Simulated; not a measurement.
# InHO2 at 2 levels of theory: results, times and hardware

The system is a crystal of composition InHO2. A relaxation of cell and atoms at the r²SCAN+rVV10 level (8 atoms, 8×8×8 k mesh) took 37 s, on 4 threads of an Arm Neoverse V2. Every run below took under five minutes.

Starting cell: 8 atoms, space group I4_1/amd, edges of 6.095 Å, angles of 141.2°, 141.2° and 56.1°, 11.04 Å³ per atom. Relaxation of cell and atoms, computed with an electronic-structure code. Settings: plane waves to 500 eV with PAW; an 8×8×8 k mesh; no spin polarisation. r²SCAN+rVV10 took 37 s on 4 threads of an Arm Neoverse V2. Result: relaxed volume 10.92 Å³/atom, no gap.

Starting cell: 8 atoms, space group P1, edges of 6.136, 6.077 and 6.142 Å, angles of 141.8°, 141° and 56.6°, 11.03 Å³ per atom. Relaxation of cell and atoms, run with an electronic-structure code. Settings: plane waves to 420 eV with PAW; a 6×6×6 k mesh; no spin polarisation. PBEsol took 3.0 min on 4 threads of an Arm Neoverse V2. Result: relaxed volume 11.68 Å³/atom, gap 1.70 eV.

The r²SCAN+rVV10 run was launched with `dft run input.yaml --threads 4 --pin off --max-ram 4608MiB --backend cpu --events-out ev --progress --plain --runs-dir out`.

Each time is the wall time of a single run on a shared host, where other jobs can slow it. The times of the program are those of a development build of December 2026. Gaps are read on the k mesh, which can miss the band edges. Results belong to these settings; their convergence is not shown here.
